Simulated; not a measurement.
# Timings for C5H7BO: HF and r²SCAN

C5H7BO (SMILES CB1C=CC=C1O) has 14 atoms, and is taken here as neutral and with spin multiplicity 1. A run at the r²SCAN-D4/def2-SVP level (133 basis functions) took 1.9 s, on 2 threads of an Intel Xeon 6975P-C (Granite Rapids). Every run below took under ten seconds.

Neighbour distances include: C–O 1.36 Å, C–C 1.34 to 1.47 Å, B–C 1.56 to 1.60 Å, O–H 0.96 Å. Single points, run with an electronic-structure code. Hardware for each run: 2 threads of an Intel Xeon 6975P-C (Granite Rapids).

| Method | Basis | Energy (hartree) | HOMO–LUMO gap (eV) | Wall time | Notes |
| --- | --- | --- | --- | --- | --- |
| r²SCAN-D4 | def2-SVP (133 functions) | −294.37907 | 1.54 | 1.9 s | no search from other starts |
| HF | STO-3G (42 functions) | −289.25386 | – | 0.24 s |  |

No cost ratio is given, since the runs differ in settings.

The r²SCAN-D4/def2-SVP run was launched with `dft run input.yaml --threads 2 --pin off --max-ram 5220MiB --events-out events.jsonl --progress --plain --runs-dir runs`.

Each time is the wall time of a single run on a host shared with other jobs, which makes it rough. The times of the program are those of a development build of December 2026. Unless noted, its times include a search for a lower state from other starts. The results hold for the settings shown, and need not be converged.
